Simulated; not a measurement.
W32HSe64 at 3 levels of theory: results, times and hardware

The system is a supercell of composition W32HSe64. A run at the HSE06 level (97 atoms, 1×1×1 shifted k mesh) finished in 3.8 min, on one NVIDIA H100 GPU and 4 threads of an AMD EPYC 7R13 (Zen 3), building on an earlier run. Every run below took under five minutes.

Cell: 97 atoms, edges of 13.000, 13.000 and 12.826 Å, angles of 90°, 90° and 120°, 19.35 Å³ per atom. Single points with forces, computed with an electronic-structure code. Settings: spin-polarised; total moment held. Hardware for each run: one NVIDIA H100 GPU and 4 threads of an AMD EPYC 7R13 (Zen 3).

Method  Basis                         k mesh         Gap (eV)  Largest force (eV/Å)  Net moment (μB)  Wall time  Notes
PBE     PAW (an earlier set), 420 eV  2×2×2 shifted  0.33      0.046                 1.00             79 s       started from an earlier run; also populations, field gradients and analysis of states
r²SCAN  PAW (an earlier set), 500 eV  1×1×1 shifted  0.61      0.398                 1.00             11 s
HSE06   PAW (an earlier set), 420 eV  1×1×1 shifted  –         0.570                 –                3.8 min    started from an earlier run; also populations, field gradients and analysis of states

No ratio to PBE is drawn for r²SCAN or HSE06, since the runs differ in settings. At one k point in this cell, the results of HSE06 may be off.

Times are wall-clock times, each measured once on a host shared with other jobs, which makes it rough. Other jobs may have used the GPU too. The times of the program are those of a development build of December 2026. With spin, its times can include a search for a lower state. Gaps lie between the cell's highest filled and lowest empty level on the k mesh. Results belong to these settings; their convergence is not shown here.
